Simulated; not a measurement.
# How long does r²SCAN take for LiBr?

The system is a crystal of composition LiBr. A run at the r²SCAN level (4 atoms, 8×8×8 k mesh) took 17 s, on 1 thread of an Arm Neoverse V1, building on an earlier run. Every run below took under a minute.

Cell: 4 atoms, space group I4/mmm, edges of 8.439 Å, angles of 154.2°, 154.2° and 36.8°, 28.41 Å³ per atom. Single points, computed with an electronic-structure code. Settings: an 8×8×8 k mesh; no spin polarisation. Each one ran with 1 thread of an Arm Neoverse V1.
- PBE (plane waves to 420 eV with PAW; also forces, stress, bands on a path, DOS, Bader charges and populations): 48 s; gap 4.64 eV, pressure 0.0 GPa
- r²SCAN (plane waves to 500 eV with PAW; started from an earlier run; also analysis of states): 17 s; gap 5.36 eV

No ratio is drawn from the two times, since the runs differ in settings.

Starting cell: 2 atoms, space group I4/mmm, edges of 4.065, 4.065 and 3.867 Å, angles of 58.3°, 58.3° and 90°, 21.37 Å³ per atom. Relaxation of the atoms and part of the cell, run with an electronic-structure code. Further output: fields on a grid. Settings: plane waves to 500 eV with PAW; a 9×9×13 k mesh; no spin polarisation. r²SCAN took 15 s on 4 threads of an AMD EPYC 7R43 (Zen 3). Result: relaxed volume 21.88 Å³/atom, gap 5.52 eV.

The r²SCAN (single point) run was launched with `dft run input.yaml --threads 1 --pin off --max-ram 2048MiB --backend cpu --events-out ev --progress --plain --runs-dir out`.

Times are wall-clock times, each measured once on a shared host, where other jobs can slow it. The program was a development build of December 2026, and later builds may differ in speed. Gaps are read on the k mesh, which can miss the band edges. Results belong to these settings; their convergence is not shown here.
